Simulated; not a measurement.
# Timings for YO: PBE, PBE0 and more

YO has 2 atoms, and is taken here with a charge of +1 and with spin multiplicity 3, which need not be its ground state. A run at the PBE0-D4/def2-SVP level (45 basis functions) finished in 4.0 s, on 2 threads of an Intel Xeon at 2.7 GHz. Every run below took under a minute.

Neighbour distances: Y–O 1.98 Å. Single points, computed with an electronic-structure code. Settings: unrestricted; core potential. Each run used 2 threads of an Intel Xeon at 2.7 GHz.

| Method | Basis | Energy (hartree) | Wall time | Notes |
| --- | --- | --- | --- | --- |
| LDA | def2-TZVPP | −112.58147 | 7.0 s |  |
| PBE-D4 | def2-TZVPP | −113.17400 | 14 s |  |
| r²SCAN-D4 | def2-TZVPP | −113.22990 | 28 s |  |
| B3LYP-D4 | def2-TZVPP | −113.26401 | 6.6 s |  |
| PBE0-D4 | def2-SVP (45 functions) | −113.05558 | 4.0 s |  |
| ωB97M-V | def2-TZVPP | −113.15260 | 42 s |  |
| B2PLYP | def2-TZVPP | −113.12309 | 15 s | 1 frozen orbital |

No ratio to PBE-D4/def2-TZVPP is drawn for the higher levels, because of different settings or searches for a lower state.

The PBE0-D4/def2-SVP run was launched with `dft run input.yaml --threads 2 --pin off --max-ram 5120MiB --backend cpu --events-out ev --progress --plain --runs-dir out`.

Each time is the wall time of a single run on a host shared with other jobs, which makes it rough. The times of the program are those of a development build of December 2026. Unless noted, its times include a search for a lower state from other starts. Results belong to these settings; their convergence is not shown here.
